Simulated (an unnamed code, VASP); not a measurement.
# Timings for BeSc2Te4: PBEsol and r²SCAN

The system is a crystal of composition BeSc2Te4. A relaxation of cell and atoms at the r²SCAN+rVV10 level (7 atoms, 6×6×6 k mesh) took 3.0 min in the unnamed code, on 4 threads of an Arm Neoverse V1.

Starting cell: 7 atoms, space group I-42m, edges of 7.434 Å, angles of 131.2°, 131.2° and 71.5°, 32.51 Å³ per atom. Relaxation of cell and atoms, computed with the unnamed code. Further output: fields on a grid. Settings: plane waves to 500 eV with PAW; a 6×6×6 k mesh; no spin polarisation. r²SCAN+rVV10 took 3.0 min on 4 threads of an Arm Neoverse V1. Result: relaxed volume 33.48 Å³/atom, gap 1.82 eV.

The cell is the same as at the start above. Single point with forces and stress, computed with VASP 6.6.1. Settings: plane waves to 600 eV with PAW (Be, Sc_sv, Te); a 6×6×6 k mesh; no spin polarisation; PBEsol with 1 MPI rank on an Intel Xeon. Result: gap 1.46 eV, pressure 0.1 GPa, largest force 0.017 eV/Å.

The r²SCAN+rVV10 run was launched with `dft run input.yaml --threads 4 --pin off --max-ram 4608MiB --backend cpu --events-out ev --progress --plain --runs-dir out`.

Each time is the wall time of a single run on a shared host, where other jobs can slow it. The times of the unnamed code are those of a development build of December 2026. Gaps are read on the k mesh, which can miss the band edges. The results hold for the settings shown, and need not be converged.
